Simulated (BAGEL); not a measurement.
# What HF and B3LYP cost for C3H4N

C3H4N has 8 atoms, and is taken here with a charge of +1 and with spin multiplicity 1. A run at the B3LYP/cc-pVDZ level (76 basis functions) needed 7.8 s in BAGEL, on 1 thread of an Arm Neoverse V2.

Neighbour distances: C–N 1.14 Å, C–C 1.45 to 1.48 Å, C–H 1.07 to 1.09 Å. Single points, computed with BAGEL 1.2.2. Settings: cc-pVDZ (76 functions); density fitting with qzvpp-jkfit. Each run used 1 thread of an Arm Neoverse V2.
- HF: 0.91 s; energy −170.01319 hartree, HOMO–LUMO gap 10.93 eV
- B3LYP: 7.8 s; energy −171.05511 hartree, HOMO–LUMO gap 3.07 eV
- PBE0: 6.0 s; energy −170.84494 hartree, HOMO–LUMO gap 3.53 eV

No ratio to HF is drawn for B3LYP or PBE0, because of a very short run.

The B3LYP run was launched with `BAGEL_NUM_THREADS=1 BAGEL dft.json > dft.out`.

Each time is the wall time of a single run on a host shared with other jobs, which makes it rough. Results belong to these settings; their convergence is not shown here.
